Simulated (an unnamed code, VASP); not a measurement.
# How long does HSE06 take for AcC?

The system is a crystal of composition AcC. A run at the HSE06 level (2 atoms, 6×6×6 k mesh) needed 29 min in VASP, with 1 MPI rank on an Intel Xeon.

Cell: 2 atoms, space group P-6m2, edges of 3.835, 3.835 and 3.430 Å, angles of 90°, 90° and 120°, 21.84 Å³ per atom. Single points with forces and stress, computed with VASP 6.6.1. Settings: a 10×10×10 k mesh; no spin polarisation. Each run used 1 MPI rank on an Intel Xeon.
- LDA (plane waves to 600 eV with PAW (Ac, C)): 41 s; no gap, pressure −5.2 GPa
- r²SCAN (plane waves to 800 eV with PAW (Ac, C)): 3.6 min; no gap, pressure 0.0 GPa

No cost ratio is given, since the runs differ in settings. The time of r²SCAN includes a first step with PBE, which took 69 s.

Starting cell: 2 atoms, space group P-6m2, edges of 3.815, 3.815 and 3.451 Å, angles of 90°, 90° and 120°, 21.75 Å³ per atom. Relaxation at fixed volume, run with the unnamed code. Settings: plane waves to 600 eV with PAW; a 10×10×10 k mesh; no spin polarisation; r²SCAN. Result: no gap.

Another cell: 2 atoms, space group P-6m2, edges of 3.833, 3.833 and 3.433 Å, angles of 90°, 90° and 120°, 21.84 Å³ per atom. Single point with forces and stress, computed with VASP 6.6.1. Settings: plane waves to 520 eV with PAW (Ac, C); a 6×6×6 k mesh; no spin polarisation. HSE06 took 29 min with 1 MPI rank on an Intel Xeon. Result: no gap, pressure −0.7 GPa.

The time of HSE06 includes a first step with PBE, which took 12 s.

Each step of the HSE06 run was launched with `mpirun -np 1 vasp_std > vasp.out`.

Times are wall-clock times, each measured once on a host shared with other jobs, which makes it rough. The unnamed code was a development build of December 2026. The results hold for the settings shown, and need not be converged.
